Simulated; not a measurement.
# The cost of calculations on C2HLiS

C2HLiS (SMILES [Li][C]#CS) has 5 atoms, and is taken here as neutral and with spin multiplicity 1. A run at the CCSD(T)/def2-TZVPP level (137 basis functions) needed 9.6 s, on 2 threads of an Arm Neoverse V2.

Neighbour distances: C–S 1.68 Å, C–C 1.23 Å, Li–C 1.89 Å, S–H 1.35 Å. Single points, run with an electronic-structure code. Hardware for each run: 2 threads of an Arm Neoverse V2.

| Method | Basis | Energy (hartree) | Correlation energy (hartree) | HOMO–LUMO gap (eV) | Dipole (D) | Wall time | Notes |
| --- | --- | --- | --- | --- | --- | --- | --- |
| PBE0 | def2-TZVPD (146 functions) | −482.24334 | – | 4.22 | 6.79 | 2.5 s | also forces |
| CCSD(T) | def2-TZVPP (137 functions) | −481.84036 | −0.56592 | – | – | 9.6 s | 7 frozen orbitals |

No ratio is drawn from the two times, since the runs differ in settings.

Another geometry was used too. Neighbour distances: C–S 1.72 Å, C–C 1.21 Å, Li–C 1.85 Å, S–H 1.34 Å. Single point, computed with an electronic-structure code. Settings: def2-SVP (60 functions); no search from other starts. r²SCAN-D4 took 0.97 s on 2 threads of an Arm Neoverse V2. Result: energy −482.18409 hartree.

The CCSD(T)/def2-TZVPP run was launched with `dft run input.yaml --threads 2 --pin off --max-ram 4350MiB --events-out events.jsonl --progress --plain --runs-dir runs`.

Times are wall-clock times, each measured once on a host shared with other jobs, which makes it rough. The times of the program are those of a development build of December 2026. Unless noted, its times include a search for a lower state from other starts. The results hold for the settings shown, and need not be converged.
